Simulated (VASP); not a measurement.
# The cost of calculations on NaGa15As15

The system is a supercell of composition NaGa15As15 with a charge of −1 per cell. A run at the HSE06 level (31 atoms, 1×1×1 shifted k mesh) needed 16 min in VASP, with 1 MPI rank on an AMD EPYC (Zen 5).

Cell: 31 atoms, edges of 9.812 Å, angles of 109.5°, 23.46 Å³ per atom. Single points with forces and stress, run with VASP 6.6.1. Settings: a 1×1×1 shifted k mesh; no spin polarisation; symmetry off. Each one ran with 1 MPI rank on an AMD EPYC (Zen 5).

| Method | Basis | Largest force (eV/Å) | Wall time | Notes |
| --- | --- | --- | --- | --- |
| PBE | PAW (As, Ga_d, Na_pv), 400 eV | 0.025 | 3.3 min |  |
| r²SCAN | PAW (As, Ga_d, Na_pv), 440 eV | 0.246 | 18 min |  |
| HSE06 | PAW (As, Ga_d, Na_pv), 400 eV | 0.259 | 16 min | PRECFOCK = Fast |

With matching settings and hardware, HSE06 took about 4.9 times as long as PBE. No ratio to PBE is drawn for r²SCAN, since the runs differ in settings. The times of r²SCAN and HSE06 include a first step with PBE, which took 4.4 min and 2.4 min.

Each step of the HSE06 run was launched with `mpirun -np 1 vasp_std > vasp.out`.

Times are wall-clock times, each measured once on a host shared with other jobs, which makes it rough. The 1×1×1 mesh is coarse, and a denser one would cost more. The results hold for the settings shown, and need not be converged.
